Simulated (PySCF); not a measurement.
# Timings for CH5Cl3N2Si2: PBE and PBE0

CH5Cl3N2Si2 has 13 atoms, and is taken here as neutral and with spin multiplicity 1. An NMR calculation at the PBE0/pcSseg-1 level (196 basis functions) needed 58 s in PySCF, on 1 thread of an Intel Xeon at 2.7 GHz. Every run below took under five minutes.

Neighbour distances include: Si–Si 2.59 Å, C–Cl 1.76 to 1.77 Å, Si–N 1.73 to 1.75 Å, Si–C 1.93 Å. NMR calculations, run with PySCF 2.14.0 (with in-house routines). Settings: pcSseg-1 (196 functions); density fitting. Hardware for each run: 1 thread of an Intel Xeon at 2.7 GHz.
- PBE: 62 s; mean C shielding 62.5 ppm, mean H shielding 27.91 ppm, HOMO–LUMO gap 4.38 eV
- PBE0 (also field gradients): 58 s; mean C shielding 75.5 ppm, mean H shielding 28.18 ppm, HOMO–LUMO gap 6.81 eV

No ratio is drawn from the two times, since the runs differ in settings.

Times are wall-clock times, each measured once on a shared host, where other jobs can slow it. The results hold for the settings shown, and need not be converged.
